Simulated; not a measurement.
# CH3GeLiSn at 2 levels of theory: results, times and hardware

CH3GeLiSn has 7 atoms, and is taken here as neutral and with spin multiplicity 1. A run at the r²SCAN-D4/def2-SVP level (96 basis functions) needed 3.9 s, on 2 threads of an Arm Neoverse V1. Every run below took under ten seconds.

Neighbour distances include: Sn–Ge 2.65 Å, Sn–C 2.24 Å, Li–Sn 3.03 Å, Ge–C 1.99 Å. Single points, run with an electronic-structure code. Hardware for each run: 2 threads of an Arm Neoverse V1.
- r²SCAN-D4 (def2-SVP, 96 functions; no search from other starts; core potential): 3.9 s; energy −2338.35045 hartree
- HF (STO-3G, 58 functions): 1.2 s; energy −8061.38657 hartree

No cost ratio is given, since the runs differ in settings.

The r²SCAN-D4/def2-SVP run was launched with `dft run input.yaml --threads 2 --pin off --max-ram 4350MiB --events-out events.jsonl --progress --plain --runs-dir runs`.

Each time is the wall time of a single run on a host shared with other jobs, which makes it rough. The times of the program are those of a development build of December 2026. Unless noted, its times include a search for a lower state from other starts. The results hold for the settings shown, and need not be converged.
